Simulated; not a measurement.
# What PBEsol and HSE06 cost for B32GeP31

The system is a supercell of composition B32GeP31 with a charge of +1 per cell. A run at the HSE06 level (64 atoms, 1×1×1 shifted k mesh) needed 10 s, on one NVIDIA GB200 GPU and 8 threads of an Arm Neoverse V2.

Cell: 64 atoms, edges of 9.040 Å, angles of 90°, 11.54 Å³ per atom. Single point with forces, populations and analysis of states, computed with an electronic-structure code. Settings: plane waves to 420 eV with PAW; a 1×1×1 shifted k mesh; no spin polarisation; symmetry off. HSE06 took 10 s on one NVIDIA GB200 GPU and 8 threads of an Arm Neoverse V2. Result: largest force 0.358 eV/Å.

At one k point in this cell, the results of HSE06 may be off.

Starting cell: 64 atoms, edges of 9.040 Å, angles of 90°, 11.54 Å³ per atom. Its atoms' positions may differ from those above. Relaxation of the atoms, run with an electronic-structure code. Further output: populations. Settings: plane waves to 420 eV with PAW; a 1×1×1 shifted k mesh; no spin polarisation; symmetry off. PBEsol took 3.3 s on one NVIDIA GB200 GPU and 8 threads of an Arm Neoverse V2. Result: gap 0.20 eV.

The HSE06 run was launched with `dft run in.yaml --threads 8 --pin off --max-ram 118750MiB --runs-dir r --events-out ev --progress --plain --backend cuda --devices 0, --max-vram 170GiB`.

Each time is the wall time of a single run on a host shared with other jobs, which makes it rough. Other jobs may have used the GPU too. The program was a development build of December 2026, and later builds may differ in speed. Gaps lie between the cell's highest filled and lowest empty level on the k mesh. Results belong to these settings; their convergence is not shown here.
